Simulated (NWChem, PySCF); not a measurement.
# C2H5P: results and run times by method

C2H5P (SMILES C#C.P) has 8 atoms, and is taken here as neutral and with spin multiplicity 1. An NMR calculation at the PBE0/pcSseg-2 level (185 basis functions) took 13 s in PySCF, on 1 thread of an Arm Neoverse V2.

Neighbour distances: C–C 1.20 Å, P–H 1.42 Å, C–H 1.06 to 1.07 Å. No bond of normal length joins C2H2 and PH3, which come within 3.25 Å. NMR calculation with field gradients, computed with PySCF 2.14.0 (with in-house routines). Settings: pcSseg-2 (185 functions); density fitting. PBE0 took 13 s on 1 thread of an Arm Neoverse V2. Result: mean C shielding 107.3 ppm, mean H shielding 29.56 ppm, HOMO–LUMO gap 8.30 eV.

Another geometry was used too. Neighbour distances: C–C 1.20 Å, P–H 1.42 Å, C–H 1.06 Å. No bond of normal length joins C2H2 and PH3, which come within 3.72 Å. Single point, computed with NWChem 7.3.0. Settings: jun-cc-pV(D+d)Z, PBE-D3(BJ). Result: energy −420.20194 hartree.

Each time is the wall time of a single run on a host shared with other jobs, which makes it rough. Results belong to these settings; their convergence is not shown here.
